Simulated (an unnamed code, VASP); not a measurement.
# The cost of calculations on SrLuI5

The system is a crystal of composition SrLuI5. A relaxation of cell and atoms at the r²SCAN+rVV10 level (7 atoms, 4×4×4 k mesh) finished in 54 s in the unnamed code, on 4 threads of an Arm Neoverse V2.

Starting cell: 7 atoms, space group P4/mmm, edges of 5.233, 5.233 and 8.966 Å, angles of 90°, 35.08 Å³ per atom. Relaxation of cell and atoms, computed with the unnamed code. Settings: plane waves to 500 eV with PAW; a 4×4×4 k mesh; no spin polarisation. r²SCAN+rVV10 took 54 s on 4 threads of an Arm Neoverse V2. Result: relaxed volume 36.23 Å³/atom, gap 1.27 eV.

The cell is the same as at the start above. Single point with forces and stress, run with VASP 6.6.1. Settings: plane waves to 520 eV with PAW (I, Lu, Sr_sv); a 4×4×2 k mesh; no spin polarisation; PBEsol. Result: gap 0.78 eV, pressure 0.1 GPa.

The r²SCAN+rVV10 run was launched with `dft run input.yaml --threads 4 --pin off --max-ram 4608MiB --backend cpu --events-out ev --progress --plain --runs-dir out`.

Each time is the wall time of a single run on a host shared with other jobs, which makes it rough. The times of the unnamed code are those of a development build of December 2026. Gaps are read on the k mesh, which can miss the band edges. Results belong to these settings; their convergence is not shown here.
